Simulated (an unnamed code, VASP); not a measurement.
# Timings for Ga3H: PBE and r²SCAN

The system is a crystal of composition Ga3H. A run at the r²SCAN level (4 atoms, 5×5×4 shifted k mesh) needed 73 s in VASP, with 1 MPI rank on an Intel Xeon 6975P-C (Granite Rapids).

Starting cell: 4 atoms, space group I4/mmm, edges of 4.972 Å, angles of 132.3°, 132.3° and 69.7°, 16.48 Å³ per atom. Relaxation of cell and atoms, run with the unnamed code. Settings: plane waves to 420 eV with PAW; a 16×16×16 k mesh; no spin polarisation; PBE. Result: relaxed volume 15.34 Å³/atom, no gap.

Another cell: 4 atoms, space group I4/mmm, edges of 3.627, 3.627 and 4.904 Å, angles of 68.3°, 68.3° and 90°, 13.74 Å³ per atom. Single point with forces, stress and fields on a grid, run with VASP 6.6.1. Settings: plane waves to 520 eV with PAW (Ga_d, H); a 5×5×4 shifted k mesh; no spin polarisation. r²SCAN took 73 s with 1 MPI rank on an Intel Xeon 6975P-C (Granite Rapids). Result: no gap, pressure 7.4 GPa.

The time of r²SCAN includes a first step with PBE, which took 18 s.

Each step of the r²SCAN run was launched with `mpirun -np 1 vasp_std > vasp.out`.

Times are wall-clock times, each measured once on a host shared with other jobs, which makes it rough. The unnamed code was a development build of December 2026. The results hold for the settings shown, and need not be converged.
